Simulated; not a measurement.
What PBE and HSE06 cost for Al47N48H

The system is a supercell of composition Al47N48H with a charge of −1 per cell. A run at the HSE06 level (96 atoms, 1×1×1 shifted k mesh) took 71 s, on one NVIDIA H100 GPU and 4 threads of an AMD EPYC 7R13 (Zen 3), building on an earlier run. Every run below took under five minutes.

Cell: 96 atoms, edges of 10.842, 10.842 and 10.035 Å, angles of 90°, 90° and 120°, 10.64 Å³ per atom. Single points with forces, run with an electronic-structure code. Settings: a 1×1×1 shifted k mesh; spin-polarised; total moment held. Hardware for each run: one NVIDIA H100 GPU and 4 threads of an AMD EPYC 7R13 (Zen 3).

Method  Basis                         Gap (eV)  Largest force (eV/Å)  Net moment (μB)  Wall time  Notes
PBE     PAW (an earlier set), 420 eV  0.04      0.067                 1.00             10 s       started from an earlier run
r²SCAN  PAW (an earlier set), 500 eV  0.11      0.305                 1.00             8.7 s
HSE06   PAW (an earlier set), 420 eV  0.66      0.700                 1.00             71 s       started from an earlier run; also populations, field gradients and analysis of states

No ratio to PBE is drawn for r²SCAN or HSE06, since the runs differ in settings. From PBE to HSE06 the gap goes from 0.04 to 0.66 eV.

Each time is the wall time of a single run on a shared host, where other jobs can slow it. Other jobs may have used the GPU too. The times of the program are those of a development build of December 2026. With spin, its times can include a search for a lower state. Gaps lie between the cell's highest filled and lowest empty level on the k mesh. Results belong to these settings; their convergence is not shown here.
